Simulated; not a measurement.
# Timings for C3H6FN: LDA, CCSD(T) and more

C3H6FN (SMILES CC=NCF) has 11 atoms, and is taken here as neutral and with spin multiplicity 1. A run at the CCSD(T)/def2-TZVPP level (239 basis functions) needed 2.1 min, on 4 threads of an Intel Xeon Platinum 8175M (Skylake). Every run below took under five minutes.

Neighbour distances: C–F 1.37 Å, C–N 1.26 to 1.43 Å, C–C 1.48 Å, C–H 1.09 to 1.10 Å. Single points, run with an electronic-structure code. Each one ran with 4 threads of an Intel Xeon Platinum 8175M (Skylake).

| Method | Basis | Energy (hartree) | Correlation energy (hartree) | HOMO–LUMO gap (eV) | Dipole (D) | Wall time | Notes |
| --- | --- | --- | --- | --- | --- | --- | --- |
| LDA | def2-TZVPP (239 functions) | −270.42412 | – | 4.48 | – | 1.9 s |  |
| revPBE-D4 | def2-TZVPP (239 functions) | −272.54923 | – | 4.66 | – | 2.8 s |  |
| B97M-V | def2-TZVPP (239 functions) | −272.56765 | – | 5.45 | – | 9.0 s |  |
| r²SCAN-D4 | def2-TZVPP (239 functions) | −272.46638 | – | 5.15 | 3.18 | 6.0 s | also forces |
| HSE06-D4 | def2-TZVPP (239 functions) | −272.29821 | – | 6.43 | – | 3.9 s |  |
| PBE0-D4 | def2-TZVPP (239 functions) | −272.31242 | – | 7.23 | – | 3.5 s |  |
| ωB97X-V | def2-TZVPP (239 functions) | −272.52516 | – | 12.04 | – | 9.5 s |  |
| PBE-QIDH | def2-TZVPP (239 functions) | −272.26787 | – | – | – | 8.0 s | 5 frozen orbitals |
| MP2 | def2-QZVPP (465 functions) | −272.10657 | −1.02123 | – | – | 29 s | 5 frozen orbitals |
| RPA@PBE | def2-TZVPP (239 functions) | −272.53962 | −1.52146 | – | – | 7.5 s | 5 frozen orbitals |
| CCSD(T) | def2-TZVPP (239 functions) | −272.09551 | −1.02259 | – | – | 2.1 min | 5 frozen orbitals |

At the same numerical settings on the same kind of machine, PBE-QIDH/def2-TZVPP took about 4.3 times as long as LDA/def2-TZVPP, RPA@PBE/def2-TZVPP about 4.0 times and CCSD(T)/def2-TZVPP about 68 times. No ratio to LDA/def2-TZVPP is drawn for r²SCAN-D4/def2-TZVPP or MP2/def2-QZVPP, since the runs differ in settings.

Times are wall-clock times, each measured once on a shared host, where other jobs can slow it. The program was a development build of December 2026, and later builds may differ in speed. Unless noted, its times include a search for a lower state from other starts. Results belong to these settings; their convergence is not shown here.
